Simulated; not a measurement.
# What r²SCAN and CCSD(T) cost for C5H6BOP

C5H6BOP (SMILES Bc1ccc(O)cp1) has 14 atoms, and is taken here as neutral and with spin multiplicity 1. A run at the CCSD(T)/def2-SVP level (146 basis functions) finished in 2.5 min, on 2 threads of an AMD EPYC (Zen 3). Every run below took under five minutes.

Neighbour distances include: C–P 1.73 to 1.76 Å, C–O 1.35 Å, C–C 1.39 to 1.41 Å, B–C 1.54 Å. Single points, run with an electronic-structure code. Each one ran with 2 threads of an AMD EPYC (Zen 3).
- MP2 (def2-TZVPP, 343 functions; 12 frozen orbitals): 62 s; energy −634.47626 hartree, correlation energy −1.26382 hartree
- CCSD(T) (def2-SVP, 146 functions; 12 frozen orbitals): 2.5 min; energy −633.88690 hartree, correlation energy −1.12222 hartree

No ratio is drawn from the two times, since the runs differ in settings.

Another geometry was used too. Neighbour distances include: C–P 1.73 to 1.76 Å, C–O 1.36 Å, C–C 1.38 to 1.40 Å, B–C 1.54 Å. Single point, computed with an electronic-structure code. Settings: def2-SVP (146 functions); no search from other starts. r²SCAN-D4 took 9.9 s on 2 threads of an AMD EPYC (Zen 3). Result: energy −635.02655 hartree, HOMO–LUMO gap 3.67 eV.

The CCSD(T)/def2-SVP run was launched with `dft run input.yaml --threads 2 --pin off --max-ram 5220MiB --events-out events.jsonl --progress --plain --runs-dir runs`.

Times are wall-clock times, each measured once on a shared host, where other jobs can slow it. The program was a development build of December 2026, and later builds may differ in speed. Unless noted, its times include a search for a lower state from other starts. Results belong to these settings; their convergence is not shown here.
